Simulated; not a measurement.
# Timings for CuSiNH2OF2: HF and r²SCAN

CuSiNH2OF2 (SMILES N[Si](F)(F)[O][Cu]) has 8 atoms, and is taken here as neutral and with spin multiplicity 1. A run at the r²SCAN-D4/def2-SVP level (115 basis functions) needed 1.4 s, on 2 threads of an Intel Xeon 6975P-C (Granite Rapids). Every run below took under ten seconds.

Neighbour distances include: Cu–O 1.75 Å, Si–F 1.61 Å, Si–O 1.57 Å, Si–N 1.71 Å. Single points, computed with an electronic-structure code. Each one ran with 2 threads of an Intel Xeon 6975P-C (Granite Rapids).

| Method | Basis | Energy (hartree) | HOMO–LUMO gap (eV) | Wall time | Notes |
| --- | --- | --- | --- | --- | --- |
| r²SCAN-D4 | def2-SVP (115 functions) | −2260.30443 | 2.16 | 1.4 s | no search from other starts |
| HF | STO-3G (49 functions) | −2230.89823 | – | 2.2 s |  |

No ratio is drawn from the two times, since the runs differ in settings.

The r²SCAN-D4/def2-SVP run was launched with `dft run input.yaml --threads 2 --pin off --max-ram 4350MiB --events-out events.jsonl --progress --plain --runs-dir runs`.

Each time is the wall time of a single run on a host shared with other jobs, which makes it rough. The program was a development build of December 2026, and later builds may differ in speed. Unless noted, its times include a search for a lower state from other starts. Results belong to these settings; their convergence is not shown here.
